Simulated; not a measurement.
# The cost of calculations on C2H4Al

C2H4Al has 7 atoms, and is taken here with a charge of −1 and with spin multiplicity 1. A run at the CCSD(T)/def2-TZVPPD level (190 basis functions) needed 22 s, on 2 threads of an Intel Xeon Platinum 8488C (Sapphire Rapids). Every run below took under a minute.

Neighbour distances: Al–C 1.82 Å, C–H 1.09 Å. Single points, computed with an electronic-structure code. Settings: def2-TZVPPD (190 functions). Hardware for each run: 2 threads of an Intel Xeon Platinum 8488C (Sapphire Rapids).
- PBE-D4: 1.3 s; energy −320.77249 hartree
- r²SCAN-D4: 2.2 s; energy −320.93548 hartree
- B3LYP-D4: 2.1 s; energy −321.05210 hartree
- PBE0-D4: 1.7 s; energy −320.79895 hartree, HOMO–LUMO gap 3.39 eV
- ωB97M-V: 5.5 s; energy −320.95105 hartree
- CCSD(T) (7 frozen orbitals): 22 s; energy −320.39940 hartree, correlation energy −0.49047 hartree

With matching settings and hardware, r²SCAN-D4 took about 1.7 times as long as PBE-D4, ωB97M-V about 4.2 times and CCSD(T) about 17 times.

The CCSD(T) run was launched with `dft run in.yaml --threads 2 --pin off --events-out ev --progress --plain --max-ram 4352MiB`.

Each time is the wall time of a single run on a host shared with other jobs, which makes it rough. The times of the program are those of a development build of December 2026. Unless noted, its times include a search for a lower state from other starts. Results belong to these settings; their convergence is not shown here.
